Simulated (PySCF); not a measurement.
# C6H10S at 2 levels of theory: results, times and hardware

C6H10S (SMILES C#CC(CC)CS) has 17 atoms, and is taken here as neutral and with spin multiplicity 1. An NMR calculation at the B3LYP/pcSseg-1 level (176 basis functions) finished in 23 s in PySCF, on 1 thread of an Arm Neoverse V2.

Neighbour distances: C–S 1.83 Å, C–C 1.20 to 1.54 Å, S–H 1.33 Å, C–H 1.05 to 1.10 Å. NMR calculations with field gradients, run with PySCF 2.14.0 (with in-house routines). Settings: pcSseg-1 (176 functions); density fitting. Each run used 1 thread of an Arm Neoverse V2.

| Method | Mean C shielding (ppm) | Mean H shielding (ppm) | HOMO–LUMO gap (eV) | Wall time |
| --- | --- | --- | --- | --- |
| B3LYP | 131.3 | 30.04 | 6.92 | 23 s |
| PBE0 | 136.8 | 29.92 | 7.43 | 22 s |

No ratio is drawn from the two times, since the runs differ in settings.

Times are wall-clock times, each measured once on a shared host, where other jobs can slow it. Results belong to these settings; their convergence is not shown here.
